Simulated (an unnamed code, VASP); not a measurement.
LuZnSn at 2 levels of theory: results, times and hardware

The system is a crystal of composition LuZnSn. A run at the HSE06 level (6 atoms, 3×3×2 k mesh) took 35 min in VASP, with 4 MPI ranks on an Intel Xeon 6975P-C (Granite Rapids).

Starting cell: 6 atoms, space group P6_3mc, edges of 4.685, 4.685 and 7.533 Å, angles of 90°, 90° and 60°, 23.86 Å³ per atom. Relaxation of cell and atoms, run with the unnamed code. Settings: plane waves to 500 eV with PAW; a 5×5×3 k mesh; no spin polarisation; r²SCAN. Result: relaxed volume 21.19 Å³/atom, gap 0.07 eV.

Another cell: 6 atoms, space group P6_3mc, edges of 4.487, 4.487 and 7.000 Å, angles of 90°, 90° and 120°, 20.34 Å³ per atom. Single point with forces and stress, run with VASP 6.6.1. Settings: plane waves to 520 eV with PAW (Lu, Sn_d, Zn); a 3×3×2 k mesh; no spin polarisation. HSE06 took 35 min with 4 MPI ranks on an Intel Xeon 6975P-C (Granite Rapids). Result: no gap, pressure 7.0 GPa, largest force 0.927 eV/Å.

The forces show that the atoms are well away from equilibrium. The time of HSE06 includes a first step with PBE, which took 17 s.

Each step of the HSE06 run was launched with:
    mpirun -np 4 vasp_std > vasp.out

Each time is the wall time of a single run on a shared host, where other jobs can slow it. Gaps are read on the k mesh, which can miss the band edges. The 3×3×2 mesh is coarse, and a denser one would cost more. Results belong to these settings; their convergence is not shown here.
